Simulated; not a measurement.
# What r²SCAN and PBE0 cost for C5H7GeNO

C5H7GeNO (SMILES [GeH3][O]c1cccnc1) has 15 atoms, and is taken here as neutral and with spin multiplicity 3, which need not be its ground state. A run at the PBE0/def2-SVPD level (237 basis functions) needed 68 s, on 4 threads of an Arm Neoverse V1.

Neighbour distances include: Ge–O 1.81 Å, C–O 1.35 Å, C–N 1.33 to 1.34 Å, C–C 1.40 to 1.41 Å. Single point, computed with an electronic-structure code. Settings: def2-SVPD (237 functions); unrestricted. PBE0 took 68 s on 4 threads of an Arm Neoverse V1. Result: energy −2400.46220 hartree.

Another geometry was used too. Neighbour distances include: Ge–O 1.76 Å, C–O 1.35 Å, C–N 1.32 Å, C–C 1.38 to 1.40 Å. Single point, computed with an electronic-structure code. Settings: def2-SVP (165 functions); unrestricted; no search from other starts. r²SCAN-D4 took 11 s on 4 threads of an Arm Neoverse V1. Result: energy −2400.88647 hartree.

The PBE0/def2-SVPD run was launched with `dft run input.yaml --threads 4 --pin off --max-ram 7830MiB --events-out events.jsonl --progress --plain --runs-dir runs`.

Each time is the wall time of a single run on a host shared with other jobs, which makes it rough. The program was a development build of December 2026, and later builds may differ in speed. Unless noted, its times include a search for a lower state from other starts. The results hold for the settings shown, and need not be converged.
